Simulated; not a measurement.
# What PBE and PBE0 cost for CH3CuNPS

CH3CuNPS has 8 atoms, and is taken here as neutral and with spin multiplicity 3, which need not be its ground state. A run at the PBE0-D4/def2-TZVP level (199 basis functions) finished in 36 s, on 4 threads of an Arm Neoverse V2. Every run below took under a minute.

Neighbour distances include: Cu–P 2.15 Å, Cu–N 1.80 Å, C–S 1.60 Å, C–N 1.20 Å. Single points, computed with an electronic-structure code. Settings: def2-TZVP (199 functions); unrestricted; no search from other starts. Each run used 4 threads of an Arm Neoverse V2.
- PBE-D4 (started from an earlier run): 11 s; energy −2474.03738 hartree
- r²SCAN-D4 (started from an earlier run): 23 s; energy −2474.59229 hartree
- PBE0-D4: 36 s; energy −2474.07013 hartree

No ratio to PBE-D4 is drawn for r²SCAN-D4 or PBE0-D4, because of different settings or a start from an earlier run.

The PBE0-D4 run was launched with `dft run in.yaml --threads 4 --pin off --events-out ev --progress --plain --max-ram 3916MiB`.

Each time is the wall time of a single run on a shared host, where other jobs can slow it. The times of the program are those of a development build of December 2026. Results belong to these settings; their convergence is not shown here.
